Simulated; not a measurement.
# Timings for C11H21AgS: PBE and PBE0

C11H21AgS has 34 atoms, and is taken here with a charge of +1 and with spin multiplicity 2. A run at the PBE0-D4/def2-SVP level (308 basis functions) finished in 39 s, on 6 threads of an Arm Neoverse N1.

Neighbour distances: Ag–S 2.34 Å, C–S 1.84 Å, C–C 1.35 to 1.54 Å, C–H 1.10 to 1.12 Å. Single points, computed with an electronic-structure code. Settings: def2-SVP (308 functions); unrestricted; no search from other starts; core potential. Hardware for each run: 6 threads of an Arm Neoverse N1.
- PBE-D4 (started from an earlier run): 18 s; energy −975.52163 hartree
- PBE0-D4: 39 s; energy −975.60593 hartree

No cost ratio is given, since the runs differ in settings.

The PBE0-D4 run was launched with `dft run in.yaml --threads 6 --pin off --events-out ev --progress --plain --max-ram 7833MiB`.

Times are wall-clock times, each measured once on a shared host, where other jobs can slow it. The times of the program are those of a development build of December 2026. Results belong to these settings; their convergence is not shown here.
